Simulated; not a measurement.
# How long does PBE0 take for CH4BCl?

CH4BCl has 7 atoms, and is taken here as neutral and with spin multiplicity 1. A geometry optimisation at the PBE0/6-31G* level (57 basis functions) took 36 s, on 1 thread of an Arm Neoverse V1. Every run below took under a minute.

Neighbour distances at the start: B–Cl 1.74 Å, C–H 1.09 to 1.10 Å. No bond of normal length joins BCl and CH4, which come within 2.39 Å. Geometry optimisation, run with an electronic-structure code. Settings: 6-31G* (57 functions). PBE0 took 36 s on 1 thread of an Arm Neoverse V1. Result: energy −525.22878 hartree, dipole 1.08 D.

Neighbour distances at the start: B–Cl 1.75 Å, C–H 1.11 Å. No bond of normal length joins BCl and CH4, which come within 2.39 Å. Geometry optimisation, run with an electronic-structure code. Settings: def2-SVP (66 functions). PBE took 10 s on 1 thread of an Intel Xeon 6975P-C (Granite Rapids). Result: energy −525.00070 hartree, dipole 1.78 D.

The PBE0/6-31G* run was launched with `dft run input.yaml --threads 1 --pin off --max-ram 2048MiB --backend cpu --events-out ev --progress --plain --runs-dir out`.

Times are wall-clock times, each measured once on a shared host, where other jobs can slow it. The times of the program are those of a development build of December 2026. Unless noted, its times include a search for a lower state from other starts. Results belong to these settings; their convergence is not shown here.
